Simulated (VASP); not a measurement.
# Timings for Cu3S2: LDA, r²SCAN and more

The system is a crystal of composition Cu3S2. A run at the r²SCAN level (5 atoms, 6×6×4 k mesh) took 8.7 min in VASP, with 1 MPI rank on an AMD EPYC (Zen 5).

Cell: 5 atoms, space group P-4m2, edges of 3.473, 3.473 and 5.934 Å, angles of 90°, 14.31 Å³ per atom. Single points with forces and stress, computed with VASP 6.6.1.

| Method | Basis | k mesh | Gap (eV) | Pressure (GPa) | Largest force (eV/Å) | Wall time | Hardware | Notes |
| --- | --- | --- | --- | --- | --- | --- | --- | --- |
| LDA | PAW (Cu, S), 520 eV | 7×7×4 | none | −7.2 | 0.044 | 2.0 min | 1 MPI rank, Intel Xeon Platinum 8259CL (Cascade Lake) | no spin polarisation |
| PBEsol | PAW (Cu, S), 520 eV | 7×7×4 | none | −3.5 | 0.023 | 73 s | 1 MPI rank, Intel Xeon Platinum 8375C (Ice Lake) | no spin polarisation |
| r²SCAN | PAW (Cu, S), 660 eV | 6×6×4 | none | −0.3 | 0.076 | 8.7 min | 1 MPI rank, AMD EPYC (Zen 5) | spin-polarised; also populations and fields on a grid |

No ratio to LDA is drawn for r²SCAN, since the runs differ in hardware and settings. The time of r²SCAN includes a first step with PBE, which took 2.1 min.

Each step of the r²SCAN run was launched with `mpirun -np 1 vasp_std > vasp.out`.

Each time is the wall time of a single run on a host shared with other jobs, which makes it rough. Results belong to these settings; their convergence is not shown here.
